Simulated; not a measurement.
# What r²SCAN and CCSD(T) cost for C5H10Si

C5H10Si (SMILES C#CC(C)C[SiH3]) has 16 atoms, and is taken here as neutral and with spin multiplicity 1. A run at the CCSD(T)/def2-SVP level (138 basis functions) needed 25 s, on 2 threads of an Intel Xeon Platinum 8259CL (Cascade Lake). Every run below took under a minute.

Neighbour distances: Si–C 1.89 Å, C–C 1.21 to 1.54 Å, Si–H 1.49 to 1.50 Å, C–H 1.07 to 1.11 Å. Single points, computed with an electronic-structure code. Hardware for each run: 2 threads of an Intel Xeon Platinum 8259CL (Cascade Lake).

| Method | Basis | Energy (hartree) | Correlation energy (hartree) | Wall time | Notes |
| --- | --- | --- | --- | --- | --- |
| MP2 | def2-TZVPP (337 functions) | −485.06595 | −0.95665 | 15 s | 10 frozen orbitals |
| CCSD(T) | def2-SVP (138 functions) | −484.68110 | −0.88711 | 25 s | 10 frozen orbitals |

No ratio is drawn from the two times, since the runs differ in settings.

Another geometry was used too. Neighbour distances: Si–C 1.90 Å, C–C 1.20 to 1.53 Å, Si–H 1.46 to 1.47 Å, C–H 1.05 to 1.10 Å. Single point, computed with an electronic-structure code. Settings: def2-SVP (138 functions); no search from other starts. r²SCAN-D4 took 3.3 s on 2 threads of an Intel Xeon Platinum 8259CL (Cascade Lake). Result: energy −485.57604 hartree, HOMO–LUMO gap 7.00 eV.

The CCSD(T)/def2-SVP run was launched with `dft run input.yaml --threads 2 --pin off --max-ram 5220MiB --events-out events.jsonl --progress --plain --runs-dir runs`.

Each time is the wall time of a single run on a host shared with other jobs, which makes it rough. The times of the program are those of a development build of December 2026. Unless noted, its times include a search for a lower state from other starts. Results belong to these settings; their convergence is not shown here.
